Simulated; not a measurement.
# Timings for Zn49O48: PBE, HSE06 and more

The system is a supercell of composition Zn49O48 with a charge of +2 per cell. A run at the HSE06 level (97 atoms, 1×1×1 k mesh) finished in 60 s, on one NVIDIA H100 GPU and 4 threads of an AMD EPYC 7R13 (Zen 3).

Cell: 97 atoms, edges of 9.690, 11.189 and 10.429 Å, angles of 90°, 11.66 Å³ per atom. Single points with forces, populations and analysis of states, run with an electronic-structure code. Settings: no spin polarisation. Hardware for each run: one NVIDIA H100 GPU and 4 threads of an AMD EPYC 7R13 (Zen 3).
- PBE (plane waves to 420 eV with PAW; 1×1×1 shifted mesh; symmetry off): 4.6 s; gap 1.71 eV, largest force 0.098 eV/Å
- PBEsol (plane waves to 420 eV with PAW; 1×1×1 mesh): 4.8 s; gap 0.56 eV, largest force 0.051 eV/Å
- r²SCAN (plane waves to 500 eV with PAW; 1×1×1 shifted mesh; symmetry off): 8.4 s; gap 2.07 eV, largest force 0.099 eV/Å
- HSE06 (plane waves to 420 eV with PAW; 1×1×1 mesh): 60 s; gap 2.40 eV, largest force 0.236 eV/Å

No ratio to PBE is drawn for r²SCAN or HSE06, since the runs differ in settings. From PBEsol to HSE06 the gap goes from 0.56 to 2.40 eV.

The HSE06 run was launched with `dft run in.yaml --threads 4 --pin off --max-ram 42750MiB --runs-dir r --events-out ev --progress --plain --backend cuda --devices 0, --max-vram 37GiB`.

Times are wall-clock times, each measured once on a host shared with other jobs, which makes it rough. Other jobs may have used the GPU too. The program was a development build of December 2026, and later builds may differ in speed. Gaps lie between the cell's highest filled and lowest empty level on the k mesh. The results hold for the settings shown, and need not be converged.
